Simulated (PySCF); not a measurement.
Timings for C8H18N2: KT3 and PBE0

C8H18N2 (SMILES CC(=NN(C)C)C(C)(C)C) has 28 atoms, and is taken here as neutral and with spin multiplicity 1. An NMR calculation at the PBE0/pcSseg-1 level (260 basis functions) needed 70 s in PySCF, on 1 thread of an Arm Neoverse V1. Every run below took under five minutes.

Neighbour distances: N–N 1.40 Å, C–N 1.28 to 1.45 Å, C–C 1.50 to 1.54 Å, C–H 1.10 to 1.11 Å. NMR calculations, computed with PySCF 2.14.0 (with in-house routines). Settings: pcSseg-1 (260 functions); density fitting. Hardware for each run: 1 thread of an Arm Neoverse V1.

Method  Mean C shielding (ppm)  Mean H shielding (ppm)  HOMO–LUMO gap (eV)  Wall time  Notes
KT3     133.7                   29.68                   3.75                97 s
PBE0    133.2                   29.58                   6.03                70 s       continuum solvent, dimethylsulfoxide

No ratio is drawn from the two times, since the runs differ in settings.

Times are wall-clock times, each measured once on a host shared with other jobs, which makes it rough. Results belong to these settings; their convergence is not shown here.
